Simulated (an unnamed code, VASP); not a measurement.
# How long does HSE06 take for YB3N4?

The system is a crystal of composition YB3N4. A run at the HSE06 level (8 atoms, 6×6×2 k mesh) finished in 45 s in the unnamed code, on 4 threads of an Intel Xeon Platinum 8488C (Sapphire Rapids).

Cell: 8 atoms, space group P3m1, edges of 2.779, 2.779 and 9.770 Å, angles of 90°, 90° and 120°, 8.17 Å³ per atom. Single points with forces, stress and bands on a path, run with the unnamed code. Settings: no spin polarisation. Each run used 4 threads of an Intel Xeon Platinum 8488C (Sapphire Rapids).

| Method | Basis | k mesh | Gap (eV) | Pressure (GPa) | Largest force (eV/Å) | Wall time | Notes |
| --- | --- | --- | --- | --- | --- | --- | --- |
| PBE | PAW, 420 eV | 12×12×4 | 0.41 | 3.2 | 0.262 | 4.5 s |  |
| r²SCAN | PAW, 500 eV | 12×12×4 | 0.58 | 0.0 | 0.006 | 8.2 s | also fields on a grid |
| HSE06 | PAW, 420 eV | 6×6×2 | 1.20 | −3.0 | 0.632 | 45 s | also fields on a grid |
| PBE0 | PAW, 420 eV | 6×6×2 | 1.92 | −2.9 | 0.670 | 33 s | also fields on a grid |

No ratio to PBE is drawn for r²SCAN, HSE06 or PBE0, since the runs differ in settings.

The cell is the same as above. Single points with forces and stress, computed with VASP 6.6.1. Settings: plane waves to 520 eV with PAW (B, N, Y_sv); no spin polarisation.

| Method | k mesh | Gap (eV) | Pressure (GPa) | Largest force (eV/Å) | Notes |
| --- | --- | --- | --- | --- | --- |
| PBE | 12×12×4 | 0.42 | 3.1 | 0.266 |  |
| r²SCAN | 12×12×4 | 0.59 | 0.5 | 0.046 | also fields on a grid |
| HSE06 | 6×6×2 | 1.22 | −3.1 | 0.697 | PRECFOCK = Fast |

The gap is 0.17 eV wider with r²SCAN than with PBE.

Starting cell: 8 atoms, space group P3m1, edges of 2.790, 2.790 and 9.811 Å, angles of 90°, 90° and 120°, 8.26 Å³ per atom. Relaxation of cell and atoms, computed with the unnamed code. Settings: plane waves to 500 eV with PAW; a 12×12×2 k mesh; no spin polarisation. r²SCAN took 19 s on 4 threads of an Intel Xeon Platinum 8488C (Sapphire Rapids). Result: relaxed volume 8.17 Å³/atom, gap 0.58 eV.

The HSE06 (unnamed code) run was launched with `dft run input.yaml --threads 4 --pin off --max-ram 6451MiB --backend cpu --events-out ev --progress --plain --runs-dir out`.

Times are wall-clock times, each measured once on a host shared with other jobs, which makes it rough. The unnamed code was a development build of December 2026, and later builds may differ in speed. Gaps are read on the k mesh, which can miss the band edges. The results hold for the settings shown, and need not be converged.
